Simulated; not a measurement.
# ZnSn2N3 at 2 levels of theory: results, times and hardware

The system is a crystal of composition ZnSn2N3. A run at the r²SCAN level (6 atoms, 12×12×12 k mesh) finished in 49 s, on 1 thread of an AMD EPYC 9R45 (Zen 5). Every run below took under five minutes.

Starting cell: 6 atoms, space group R3m, edges of 8.508 Å, angles of 22.7°, 13.37 Å³ per atom. Relaxation of cell and atoms, computed with an electronic-structure code. Settings: plane waves to 420 eV with PAW; a 12×12×12 k mesh; no spin polarisation. PBE took 2.5 min on 1 thread of an AMD EPYC 9R45 (Zen 5). Result: relaxed volume 13.37 Å³/atom, no gap.

Another cell: 6 atoms, space group R3m, edges of 8.479 Å, angles of 22.8°, 13.37 Å³ per atom. Single point with forces and stress, run with an electronic-structure code. Settings: plane waves to 500 eV with PAW; a 12×12×12 k mesh; no spin polarisation. r²SCAN took 49 s on 1 thread of an AMD EPYC 9R45 (Zen 5). Result: no gap, pressure −5.0 GPa, largest force 0.127 eV/Å.

The r²SCAN run was launched with `dft run input.yaml --threads 1 --pin off --max-ram 2560MiB --backend cpu --events-out ev --progress --plain --runs-dir out`.

Each time is the wall time of a single run on a host shared with other jobs, which makes it rough. The program was a development build of December 2026, and later builds may differ in speed. Results belong to these settings; their convergence is not shown here.
